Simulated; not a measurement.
# ZnAl15N15 at 4 levels of theory: results, times and hardware

The system is a supercell of composition ZnAl15N15 with a charge of −1 per cell. A run at the HSE06 level (31 atoms, 1×1×1 shifted k mesh) took 43 s, on 8 threads of an AMD EPYC 7R43 (Zen 3), building on an earlier run. Every run below took under a minute.

Cell: 31 atoms, edges of 6.260, 6.260 and 10.035 Å, angles of 90°, 90° and 120°, 10.98 Å³ per atom. Single points with forces, run with an electronic-structure code. Settings: a 1×1×1 shifted k mesh; spin-polarised; total moment held. Each one ran with 8 threads of an AMD EPYC 7R43 (Zen 3).
- LDA (plane waves to 420 eV with PAW (an earlier set)): 5.0 s; gap 0.52 eV, largest force 0.240 eV/Å, net moment 1.00 μB
- PBE (plane waves to 550 eV with PAW (an earlier set)): 8.4 s; gap 0.86 eV, largest force 0.019 eV/Å, net moment 1.00 μB
- r²SCAN (plane waves to 500 eV with PAW (an earlier set)): 12 s; gap 1.34 eV, largest force 0.235 eV/Å, net moment 1.00 μB
- HSE06 (plane waves to 420 eV with PAW (an earlier set); started from an earlier run; also populations, field gradients and analysis of states): 43 s; gap 1.82 eV, largest force 0.295 eV/Å, net moment 1.00 μB

No ratio to PBE is drawn for r²SCAN or HSE06, since the runs differ in settings. The gap is 1.30 eV wider with HSE06 than with LDA. At one k point in this cell, the results of HSE06 may be off.

The HSE06 run was launched with `dft run input.yaml --threads 8 --pin off --max-ram 19783MiB --backend cpu --events-out ev --progress --plain --runs-dir out`.

Each time is the wall time of a single run on a host shared with other jobs, which makes it rough. The times of the program are those of a development build of December 2026. With spin, its times can include a search for a lower state. Gaps lie between the cell's highest filled and lowest empty level on the k mesh. The 1×1×1 mesh is coarse, and a denser one would cost more. The results hold for the settings shown, and need not be converged.
